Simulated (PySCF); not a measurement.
How long does PBE0 take for C7H8O2?

C7H8O2 (SMILES C=C(C=C1CC1)OC=O) has 17 atoms, and is taken here as neutral and with spin multiplicity 1. An NMR calculation at the PBE0/pcSseg-1 level (193 basis functions) needed 28 s in PySCF, on 1 thread of an Intel Xeon at 2.8 GHz.

Neighbour distances: C–O 1.19 to 1.39 Å, C–C 1.32 to 1.52 Å, C–H 1.07 to 1.11 Å. NMR calculations, computed with PySCF 2.14.0 (with in-house routines). Settings: pcSseg-1 (193 functions); density fitting; continuum solvent, water. Each run used 1 thread of an Intel Xeon at 2.8 GHz.

Method  Mean C shielding (ppm)  Mean H shielding (ppm)  HOMO–LUMO gap (eV)  Wall time
BLYP    77.7                    27.96                   3.89                25 s
PBE0    85.9                    27.79                   5.84                28 s

With matching settings and hardware, PBE0 took about 1.1 times as long as BLYP.

Each time is the wall time of a single run on a shared host, where other jobs can slow it. The results hold for the settings shown, and need not be converged.
